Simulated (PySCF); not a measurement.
# What WP04 and PBE0 cost for C7H15P

C7H15P (SMILES C=CP(C)(C)(C)C=C) has 23 atoms, and is taken here as neutral and with spin multiplicity 1. An NMR calculation at the PBE0/pcSseg-1 level (218 basis functions) finished in 40 s in PySCF, on 1 thread of an Intel Xeon 6975P-C (Granite Rapids).

Neighbour distances: C–P 1.84 to 1.99 Å, C–C 1.33 Å, C–H 1.09 to 1.10 Å. NMR calculations, computed with PySCF 2.14.0 (with in-house routines). Settings: pcSseg-1 (218 functions); density fitting. Hardware for each run: 1 thread of an Intel Xeon 6975P-C (Granite Rapids).

| Method | Mean C shielding (ppm) | Mean H shielding (ppm) | HOMO–LUMO gap (eV) | Wall time | Notes |
| --- | --- | --- | --- | --- | --- |
| PBE0 | 91.5 | 28.33 | 5.45 | 40 s | continuum solvent, dimethylsulfoxide |
| WP04 | 80.4 | 28.87 | 4.65 | 36 s |  |

No cost ratio is given, since the runs differ in settings.

Each time is the wall time of a single run on a host shared with other jobs, which makes it rough. The results hold for the settings shown, and need not be converged.
